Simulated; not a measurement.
# Timings for Ge19H28: PBE, PBE0 and more

Ge19H28 has 47 atoms, and is taken here with a charge of −1 and with spin multiplicity 2. A run at the PBE0-D4/def2-TZVP level (1080 basis functions) needed 60 s, on one NVIDIA H100 GPU and 11 threads of an AMD EPYC 7R13 (Zen 3).

Neighbour distances: Ge–Ge 2.45 Å, Ge–H 1.55 to 1.56 Å. Single points, computed with an electronic-structure code. Settings: def2-TZVP (1080 functions); unrestricted; no search from other starts; density fitting. Hardware for each run: one NVIDIA H100 GPU and 11 threads of an AMD EPYC 7R13 (Zen 3).

| Method | Energy (hartree) | Wall time | Notes |
| --- | --- | --- | --- |
| PBE-D4 | −39474.42811 | 15 s | started from an earlier run |
| HF | −39448.56533 | 33 s | started from an earlier run |
| PBE0-D4 | −39475.47405 | 60 s |  |

No ratio to PBE-D4 is drawn for PBE0-D4, since the runs differ in settings. The highest filled level lies above zero in at least one run, where the extra charge is then held only by the finite basis.

The PBE0-D4 run was launched with `dft run in.yaml --threads 11 --pin off --events-out ev --progress --plain --max-ram 110592MiB --backend cuda --devices 0, --max-vram 75GiB`.

Times are wall-clock times, each measured once on a shared host, where other jobs can slow it. The program was a development build of December 2026, and later builds may differ in speed. The results hold for the settings shown, and need not be converged.
